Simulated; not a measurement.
# Timings for Ga16AsN15: PBE, HSE06 and more

The system is a supercell of composition Ga16AsN15 with a charge of −1 per cell. A run at the HSE06 level (32 atoms, 1×1×1 shifted k mesh) needed 58 s, on one NVIDIA H100 GPU and 2 threads of an AMD EPYC 7R13 (Zen 3), building on an earlier run. Every run below took under a minute.

Cell: 32 atoms, edges of 6.437, 6.437 and 10.487 Å, angles of 90°, 90° and 120°, 11.76 Å³ per atom. Single points with forces, run with an electronic-structure code. Settings: a 1×1×1 shifted k mesh; spin-polarised; total moment held. Each one ran with one NVIDIA H100 GPU and 2 threads of an AMD EPYC 7R13 (Zen 3).
- PBE (plane waves to 550 eV with PAW (an earlier set)): 11 s; gap 0.63 eV, largest force 0.022 eV/Å, net moment 1.00 μB
- r²SCAN (plane waves to 500 eV with PAW (an earlier set)): 15 s; gap 1.06 eV, largest force 0.114 eV/Å, net moment 1.00 μB
- HSE06 (plane waves to 420 eV with PAW (an earlier set); started from an earlier run; also populations, field gradients and analysis of states): 58 s; gap 1.66 eV, largest force 0.116 eV/Å, net moment 1.00 μB

No ratio to PBE is drawn for r²SCAN or HSE06, since the runs differ in settings. At one k point in this cell, the results of HSE06 may be off.

Each time is the wall time of a single run on a host shared with other jobs, which makes it rough. Other jobs may have used the GPU too. The program was a development build of December 2026, and later builds may differ in speed. With spin, its times can include a search for a lower state. Gaps lie between the cell's highest filled and lowest empty level on the k mesh. The 1×1×1 mesh is coarse, and a denser one would cost more. Results belong to these settings; their convergence is not shown here.
